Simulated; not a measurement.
# The cost of calculations on Zn27Se26

The system is a supercell of composition Zn27Se26 with a charge of +1 per cell. A run at the HSE06 level (53 atoms, 1×1×1 shifted k mesh) needed 2.4 min, on one NVIDIA H100 GPU and 2 threads of an AMD EPYC 7R13 (Zen 3), building on an earlier run. Every run below took under five minutes.

Cell: 53 atoms, edges of 12.017 Å, angles of 60°, 23.15 Å³ per atom. Single points with forces, computed with an electronic-structure code. Settings: spin-polarised; total moment held. Each run used one NVIDIA H100 GPU and 2 threads of an AMD EPYC 7R13 (Zen 3).

| Method | Basis | k mesh | Gap (eV) | Largest force (eV/Å) | Net moment (μB) | Wall time | Notes |
| --- | --- | --- | --- | --- | --- | --- | --- |
| r²SCAN | PAW (an earlier set), 500 eV | 2×2×2 shifted | 0.29 | 0.131 | 1.00 | 20 s |  |
| HSE06 | PAW (an earlier set), 420 eV | 1×1×1 shifted | – | 0.178 | – | 2.4 min | started from an earlier run; also populations, field gradients and analysis of states |

No cost ratio is given, since the runs differ in settings. At one k point in this cell, the results of HSE06 may be off.

Each time is the wall time of a single run on a host shared with other jobs, which makes it rough. Other jobs may have used the GPU too. The program was a development build of December 2026, and later builds may differ in speed. With spin, its times can include a search for a lower state. Gaps lie between the cell's highest filled and lowest empty level on the k mesh. Results belong to these settings; their convergence is not shown here.
